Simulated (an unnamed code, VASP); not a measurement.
# The cost of calculations on HgTeF6

The system is a crystal of composition HgTeF6. A relaxation of cell and atoms at the r²SCAN+rVV10 level (8 atoms, 6×6×4 k mesh) needed 28 s in the unnamed code, on 4 threads of an Arm Neoverse V1.

Starting cell: 8 atoms, space group P4/mmm, edges of 3.485, 3.485 and 7.264 Å, angles of 90°, 11.03 Å³ per atom. Relaxation of cell and atoms, run with the unnamed code. Further output: fields on a grid. Settings: plane waves to 500 eV with PAW; a 6×6×4 k mesh; no spin polarisation. r²SCAN+rVV10 took 28 s on 4 threads of an Arm Neoverse V1. Result: relaxed volume 10.89 Å³/atom, gap 0.63 eV.

Another cell: 8 atoms, space group P1, edges of 4.260, 5.572 and 6.166 Å, angles of 89.2°, 89.8° and 77.7°, 17.87 Å³ per atom. Single point with forces and stress, run with VASP 6.6.1. Settings: plane waves to 600 eV with PAW (F, Hg, Te); a 6×6×4 k mesh; no spin polarisation; PBEsol. Result: gap 2.00 eV, pressure 0.0 GPa, largest force 0.122 eV/Å.

The r²SCAN+rVV10 run was launched with `dft run input.yaml --threads 4 --pin off --max-ram 4608MiB --backend cpu --events-out ev --progress --plain --runs-dir out`.

Each time is the wall time of a single run on a host shared with other jobs, which makes it rough. The times of the unnamed code are those of a development build of December 2026. Gaps are read on the k mesh, which can miss the band edges. The results hold for the settings shown, and need not be converged.
